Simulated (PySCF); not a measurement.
# How long does MP2 take for C2H9InS?

C2H9InS (SMILES [CH3][InH-]([CH3])[SH2+]) has 13 atoms, and is taken here as neutral and with spin multiplicity 1. A run at the MP2/3-21G level (80 basis functions) took 40 s in PySCF, on 1 thread of an Intel Xeon at 2.5 GHz (Skylake/Cascade Lake). Every run below took under ten minutes.

Neighbour distances include: In–S 2.90 Å, In–C 2.17 Å, In–H 1.74 Å, S–H 1.34 Å. Single points with forces, run with PySCF 2.14.0. Each one ran with 1 thread of an Intel Xeon at 2.5 GHz (Skylake/Cascade Lake).
- SVWN5 (STO-3G, 55 functions): 51 s; energy −6151.48689 hartree, HOMO–LUMO gap 4.71 eV, dipole 3.91 D
- TPSS (def2-SVPD, 171 functions; core potential): 7.5 min; energy −669.71912 hartree, HOMO–LUMO gap 4.74 eV, dipole 2.55 D
- HF (def2-SVP, 117 functions; core potential): 66 s; energy −667.49973 hartree, HOMO–LUMO gap 12.24 eV, dipole 2.76 D
- B3LYP (def2-SVP, 117 functions; core potential): 3.0 min; energy −669.82785 hartree, HOMO–LUMO gap 6.33 eV, dipole 2.85 D
- PBE0 (def2-SVP, 117 functions; core potential): 3.3 min; energy −669.49421 hartree, HOMO–LUMO gap 6.85 eV, dipole 2.86 D
- MP2 (3-21G, 80 functions; 25 frozen orbitals): 40 s; energy −6191.08935 hartree, correlation energy −0.28977 hartree

No ratio to SVWN5/STO-3G is drawn for the higher levels, since the runs differ in settings.

The MP2/3-21G run was launched with `OMP_NUM_THREADS=1 python calc.py`.

Times are wall-clock times, each measured once on a host shared with other jobs, which makes it rough. The results hold for the settings shown, and need not be converged.
